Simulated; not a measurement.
Timings for CH3F3SeSi: r²SCAN, CCSD(T) and more

CH3F3SeSi (SMILES C[Si](F)(F)[Se]F) has 9 atoms, and is taken here as neutral and with spin multiplicity 1. A run at the CCSD(T)/def2-SVP level (121 basis functions) took 32 s, on 2 threads of an Arm Neoverse V2.

Neighbour distances include: Si–Se 2.28 Å, Se–F 1.79 Å, Si–F 1.61 to 1.62 Å, Si–C 1.84 Å. Single points, run with an electronic-structure code. Hardware for each run: 2 threads of an Arm Neoverse V2.

Method   Basis                       Energy (hartree)  Correlation energy (hartree)  Wall time  Notes
MP2      def2-TZVPP (256 functions)  −3028.33024       −1.30538                      11 s       18 frozen orbitals
CCSD(T)  def2-SVP (121 functions)    −3027.24666       −1.06928                      32 s       18 frozen orbitals

No cost ratio is given, since the runs differ in settings.

Another geometry was used too. Neighbour distances include: Si–Se 2.27 Å, Se–F 1.85 Å, Si–F 1.60 Å, Si–C 1.88 Å. Single point, run with an electronic-structure code. Settings: def2-SVP (121 functions); no search from other starts. r²SCAN-D4 took 2.8 s on 2 threads of an Arm Neoverse V2. Result: energy −3029.78936 hartree, HOMO–LUMO gap 2.76 eV.

The CCSD(T)/def2-SVP run was launched with:
    dft run input.yaml --threads 2 --pin off --max-ram 5220MiB --events-out events.jsonl --progress --plain --runs-dir runs

Times are wall-clock times, each measured once on a host shared with other jobs, which makes it rough. The program was a development build of December 2026, and later builds may differ in speed. Unless noted, its times include a search for a lower state from other starts. Results belong to these settings; their convergence is not shown here.
